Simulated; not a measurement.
How long does CCSD(T) take for C3H5Ga?

C3H5Ga (SMILES [CH2]1[CH]2[CH2][Ga]12) has 9 atoms, and is taken here as neutral and with spin multiplicity 1. A run at the CCSD(T)/def2-SVP level (99 basis functions) finished in 7.2 s, on 2 threads of an Intel Xeon at 2.7 GHz. Every run below took under ten seconds.

Neighbour distances: Ga–C 2.32 to 2.36 Å, C–C 1.40 Å, C–H 1.09 to 1.10 Å. Single points, computed with an electronic-structure code. Each one ran with 2 threads of an Intel Xeon at 2.7 GHz.

Method   Basis                       Energy (hartree)  Correlation energy (hartree)  HOMO–LUMO gap (eV)  Dipole (D)  Wall time  Notes
PBE0     def2-TZVPD (210 functions)  −2041.79071       –                             4.71                0.34        7.8 s      also forces
MP2      def2-TZVPP (211 functions)  −2040.47963       −0.71863                      –                   –           6.0 s      12 frozen orbitals
CCSD(T)  def2-SVP (99 functions)     −2040.05003       −0.66843                      –                   –           7.2 s      12 frozen orbitals

No ratio to PBE0/def2-TZVPD is drawn for MP2/def2-TZVPP or CCSD(T)/def2-SVP, since the runs differ in settings.

Another geometry was used too. Neighbour distances: Ga–C 2.38 to 2.45 Å, C–C 1.40 Å, C–H 1.08 to 1.09 Å. Single point, computed with an electronic-structure code. Settings: def2-SVP (99 functions); no search from other starts. r²SCAN-D4 took 2.0 s on 2 threads of an Intel Xeon at 2.7 GHz. Result: energy −2041.72802 hartree.

The CCSD(T)/def2-SVP run was launched with:
    dft run input.yaml --threads 2 --pin off --max-ram 4350MiB --events-out events.jsonl --progress --plain --runs-dir runs

Times are wall-clock times, each measured once on a shared host, where other jobs can slow it. The program was a development build of December 2026, and later builds may differ in speed. Unless noted, its times include a search for a lower state from other starts. The results hold for the settings shown, and need not be converged.
